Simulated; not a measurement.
What PBE and CCSD(T) cost for MoSi2

MoSi2 has 3 atoms, and is taken here with a charge of +1 and with spin multiplicity 2. A run at the CCSD(T)/def2-TZVPP level (140 basis functions) took 13 s, on 4 threads of an Arm Neoverse V1, building on an earlier run.

Neighbour distances: Mo–Si 2.21 Å, Si–Si 2.43 Å. Single points, computed with an electronic-structure code. Settings: unrestricted; core potential. Each run used 4 threads of an Arm Neoverse V1.

Method     Basis                       Energy (hartree)  Correlation energy (hartree)  Wall time  Notes
PBE-D4     def2-TZVP (114 functions)   −646.57879        –                             2.4 s      no search from other starts; started from an earlier run
r²SCAN-D4  def2-TZVP (114 functions)   −646.80452        –                             11 s       no search from other starts; started from an earlier run
PBE0-D4    def2-TZVP (114 functions)   −646.57236        –                             35 s
CCSD(T)    def2-TZVPP (140 functions)  −645.75445        −0.69186                      13 s       10 frozen orbitals; no search from other starts; started from an earlier run

No ratio to PBE-D4/def2-TZVP is drawn for r²SCAN-D4/def2-TZVP, PBE0-D4/def2-TZVP or CCSD(T)/def2-TZVPP, because of different settings or a start from an earlier run. ⟨S²⟩ of the unrestricted determinant reaches 3.01, against 0.75 for a pure spin state. The T1 diagnostic reaches 0.096, so coupled cluster is less dependable here than usual.

The CCSD(T)/def2-TZVPP run was launched with:
    dft run in.yaml --threads 4 --pin off --events-out ev --progress --plain --max-ram 3916MiB

Times are wall-clock times, each measured once on a host shared with other jobs, which makes it rough. The program was a development build of December 2026, and later builds may differ in speed. Unless noted, its times include a search for a lower state from other starts. Results belong to these settings; their convergence is not shown here.
